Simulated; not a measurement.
TlBr at 2 levels of theory: results, times and hardware

The system is a crystal of composition TlBr. A run at the r²SCAN level (2 atoms, 6×6×6 k mesh) finished in 10 s, on 1 thread of an Arm Neoverse V2, building on an earlier run.

Cell: 2 atoms, space group P-6m2, edges of 4.593, 4.593 and 4.225 Å, angles of 90°, 90° and 120°, 38.60 Å³ per atom. Single points, run with an electronic-structure code. Settings: a 6×6×6 k mesh; no spin polarisation. Each run used 1 thread of an Arm Neoverse V2.

Method  Basis        Gap (eV)  Pressure (GPa)  Wall time  Notes
PBE     PAW, 420 eV  2.30      0.0             20 s       also forces, stress, bands on a path, DOS, Bader charges, populations and fields on a grid
r²SCAN  PAW, 500 eV  2.72      –               10 s       started from an earlier run; also analysis of states

No cost ratio is given, since the runs differ in settings.

The r²SCAN run was launched with:
    dft run input.yaml --threads 1 --pin off --max-ram 2048MiB --backend cpu --events-out ev --progress --plain --runs-dir out

Times are wall-clock times, each measured once on a shared host, where other jobs can slow it. The program was a development build of December 2026, and later builds may differ in speed. Gaps are read on the k mesh, which can miss the band edges. The results hold for the settings shown, and need not be converged.
